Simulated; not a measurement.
# Timings for C7H21N4Nb: PBE, PBE0 and more

C7H21N4Nb has 33 atoms, and is taken here with a charge of +1 and with spin multiplicity 2. A run at the PBE0-D4/def2-TZVP level (507 basis functions) took 11 s, on one NVIDIA H100 GPU and 2 threads of an AMD EPYC 7R13 (Zen 3).

Neighbour distances: Nb–N 1.77 to 2.02 Å, C–N 1.42 to 1.45 Å, C–H 1.11 to 1.12 Å. Single points, computed with an electronic-structure code. Settings: def2-TZVP (507 functions); unrestricted; no search from other starts; density fitting; core potential. Each one ran with one NVIDIA H100 GPU and 2 threads of an AMD EPYC 7R13 (Zen 3).
- PBE-D4 (started from an earlier run): 4.0 s; energy −554.81627 hartree
- PBE0-D4: 11 s; energy −554.80434 hartree
- r²SCAN0-D4 (started from an earlier run): 6.5 s; energy −555.02589 hartree

No ratio to PBE-D4 is drawn for PBE0-D4 or r²SCAN0-D4, because of different settings or a start from an earlier run.

The PBE0-D4 run was launched with `dft run in.yaml --threads 2 --pin off --events-out ev --progress --plain --max-ram 22528MiB --backend cuda --devices 0, --max-vram 18GiB`.

Each time is the wall time of a single run on a host shared with other jobs, which makes it rough. Other jobs may have used the GPU too. The times of the program are those of a development build of December 2026. Results belong to these settings; their convergence is not shown here.
